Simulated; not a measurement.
# How long does r²SCAN take for C2H4NaSi?

C2H4NaSi has 8 atoms, and is taken here with a charge of +1 and with spin multiplicity 1. A run at the r²SCAN-D4/def2-SVP level (81 basis functions) finished in 2.2 s, on 2 threads of an Intel Xeon at 2.5 GHz (Skylake/Cascade Lake). Every run below took under ten seconds.

Neighbour distances: Na–Si 2.98 Å, C–C 1.20 Å, Si–H 1.47 Å, C–H 1.05 to 1.06 Å. No bond of normal length joins C2H2 and NaSiH2, which come within 3.28 Å. Single points, computed with an electronic-structure code. Hardware for each run: 2 threads of an Intel Xeon at 2.5 GHz (Skylake/Cascade Lake).

| Method | Basis | Energy (hartree) | Wall time | Notes |
| --- | --- | --- | --- | --- |
| r²SCAN-D4 | def2-SVP (81 functions) | −529.73474 | 2.2 s | no search from other starts |
| HF | STO-3G (32 functions) | −522.34834 | 0.33 s |  |

No ratio is drawn from the two times, since the runs differ in settings.

The r²SCAN-D4/def2-SVP run was launched with `dft run input.yaml --threads 2 --pin off --max-ram 4350MiB --events-out events.jsonl --progress --plain --runs-dir runs`.

Each time is the wall time of a single run on a host shared with other jobs, which makes it rough. The program was a development build of December 2026, and later builds may differ in speed. Unless noted, its times include a search for a lower state from other starts. Results belong to these settings; their convergence is not shown here.
